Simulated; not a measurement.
# C19H33ClOSi: results and run times by method

C19H33ClOSi has 55 atoms, and is taken here with a charge of +1 and with spin multiplicity 2. A run at the PBE0-D4/def2-TZVP level (892 basis functions) needed 23 s, on one NVIDIA H100 GPU and 2 threads of an AMD EPYC 7R13 (Zen 3).

Neighbour distances include: Si–Cl 2.11 Å, Si–C 1.88 to 1.89 Å, C–O 1.36 to 1.43 Å, C–C 1.40 to 1.54 Å. Single points, run with an electronic-structure code. Settings: def2-TZVP (892 functions); unrestricted; no search from other starts; density fitting. Each one ran with one NVIDIA H100 GPU and 2 threads of an AMD EPYC 7R13 (Zen 3).

| Method | Energy (hartree) | Wall time | Notes |
| --- | --- | --- | --- |
| PBE-D4 | −1567.55189 | 11 s | started from an earlier run |
| PBE0-D4 | −1567.71294 | 23 s |  |
| ωB97M-V | −1568.47813 | 25 s | started from an earlier run |

No ratio to PBE-D4 is drawn for PBE0-D4 or ωB97M-V, because of different settings or a start from an earlier run.

The PBE0-D4 run was launched with `dft run in.yaml --threads 2 --pin off --events-out ev --progress --plain --max-ram 32768MiB --backend cuda --devices 0, --max-vram 18GiB`.

Each time is the wall time of a single run on a host shared with other jobs, which makes it rough. Other jobs may have used the GPU too. The times of the program are those of a development build of December 2026. The results hold for the settings shown, and need not be converged.
